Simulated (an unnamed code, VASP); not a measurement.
# Timings for YRh3Si2: PBE and r²SCAN

The system is a crystal of composition YRh3Si2. A run at the r²SCAN+SOC level (6 atoms, 4×4×6 k mesh) took 24 min in VASP, with 1 MPI rank on an Intel Xeon.

Starting cell: 6 atoms, space group P6/mmm, edges of 5.524, 5.524 and 3.667 Å, angles of 90°, 90° and 120°, 16.15 Å³ per atom. Relaxation of cell and atoms, run with the unnamed code. Settings: plane waves to 420 eV with PAW; a 12×12×10 k mesh; no spin polarisation; PBE. Result: relaxed volume 16.14 Å³/atom, no gap.

Another cell: 6 atoms, space group P6/mmm, edges of 5.598, 5.598 and 3.373 Å, angles of 90°, 90° and 60°, 15.26 Å³ per atom. Single point with forces, stress and populations, run with VASP 6.6.1. Settings: plane waves to 550 eV with PAW (Rh_pv, Si, Y_sv); a 4×4×6 k mesh; noncollinear spin. r²SCAN+SOC took 24 min with 1 MPI rank on an Intel Xeon. Result: pressure 12.0 GPa.

The time of r²SCAN+SOC includes a first step with PBE, which took 6.3 min.

Each step of the r²SCAN+SOC run was launched with `mpirun -np 1 vasp_ncl > vasp.out`.

Times are wall-clock times, each measured once on a shared host, where other jobs can slow it. The results hold for the settings shown, and need not be converged.
